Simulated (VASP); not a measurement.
# The cost of calculations on CaNi

The system is a periodic cell of composition CaNi. A run at the r²SCAN level (2 atoms, 2×2×2 shifted k mesh) finished in 60 s in VASP, with 1 MPI rank on an Intel Xeon 6975P-C (Granite Rapids). Every run below took under five minutes.

Cell: 2 atoms, space group P1, edges of 4.381, 4.364 and 4.285 Å, angles of 62.5°, 59.1° and 65°, 30.24 Å³ per atom. Single points with forces, stress and populations, computed with VASP 6.6.1. Settings: a 2×2×2 shifted k mesh; spin-polarised.

| Method | Basis | Gap (eV) | Pressure (GPa) | Largest force (eV/Å) | Wall time | Hardware | Notes |
| --- | --- | --- | --- | --- | --- | --- | --- |
| PBE | PAW (Ca_sv, Ni), 600 eV | 0.81 | 1.9 | 1.622 | 15 s | 1 MPI rank, Intel Xeon | also fields on a grid |
| r²SCAN | PAW (Ca_sv, Ni), 660 eV | 0.87 | 0.9 | 1.546 | 60 s | 1 MPI rank, Intel Xeon 6975P-C (Granite Rapids) |  |

No ratio is drawn from the two times, since the runs differ in hardware and settings. The forces show that the atoms are well away from equilibrium. The time of r²SCAN includes a first step with PBE, which took 21 s.

Each step of the r²SCAN run was launched with `mpirun -np 1 vasp_std > vasp.out`.

Each time is the wall time of a single run on a shared host, where other jobs can slow it. Gaps are read on the k mesh, which can miss the band edges. The 2×2×2 mesh is coarse, and a denser one would cost more. Some runs may not have reached the lowest state. Results belong to these settings; their convergence is not shown here.
